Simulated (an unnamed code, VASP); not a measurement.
# How long does HSE06 take for ZrSeS?

The system is a periodic cell of composition ZrSeS. A run at the HSE06 level (15 atoms, 2×2×2 k mesh) needed 1.9 min in the unnamed code, on 4 threads of an Arm Neoverse V2.

Cell: 15 atoms, space group P1, edges of 5.922, 6.381 and 9.750 Å, angles of 109.1°, 90.3° and 90.1°, 23.21 Å³ per atom. Single points with bands on a path, computed with the unnamed code. Settings: no spin polarisation. Each one ran with 4 threads of an Arm Neoverse V2.

| Method | Basis | k mesh | Gap (eV) | Pressure (GPa) | Largest force (eV/Å) | Wall time | Notes |
| --- | --- | --- | --- | --- | --- | --- | --- |
| PBE-D3(BJ) | PAW, 420 eV | 2×2×2 | 0.29 | 0.2 | 0.047 | 5.2 s | also forces and stress |
| r²SCAN | PAW, 500 eV | 6×6×4 | 0.60 | 2.5 | 0.223 | 2.6 min | also forces and stress |
| HSE06 | PAW, 420 eV | 2×2×2 | 0.98 | – | – | 1.9 min |  |

No ratio to PBE-D3(BJ) is drawn for r²SCAN or HSE06, since the runs differ in settings. From PBE-D3(BJ) to HSE06 the gap goes from 0.29 to 0.98 eV.

The cell is the same as above. Single points with forces and stress, computed with VASP 6.6.1. Settings: no spin polarisation.

| Method | Basis | k mesh | Gap (eV) | Pressure (GPa) | Largest force (eV/Å) | Hardware | Notes |
| --- | --- | --- | --- | --- | --- | --- | --- |
| PBE-D3(BJ) | PAW (S, Se, Zr_sv), 500 eV | 2×2×2 | 0.29 | 0.3 | 0.042 | 1 MPI rank, Intel Xeon (Emerald Rapids) |  |
| r²SCAN | PAW (S, Se, Zr_sv), 550 eV | 6×6×4 | 0.60 | 2.5 | 0.215 | 1 MPI rank, Intel Xeon |  |
| HSE06 | PAW (S, Se, Zr_sv), 400 eV | 2×2×2 | 0.98 | 1.6 | 0.331 | 4 MPI ranks, AMD EPYC 9R14 (Zen 4) | PRECFOCK = Fast |

The HSE06 (unnamed code) run was launched with `dft run input.yaml --threads 4 --pin off --max-ram 10240MiB --backend cpu --events-out ev --progress --plain --runs-dir out`.

Each time is the wall time of a single run on a shared host, where other jobs can slow it. The unnamed code was a development build of December 2026, and later builds may differ in speed. Gaps are read on the k mesh, which can miss the band edges. Results belong to these settings; their convergence is not shown here.
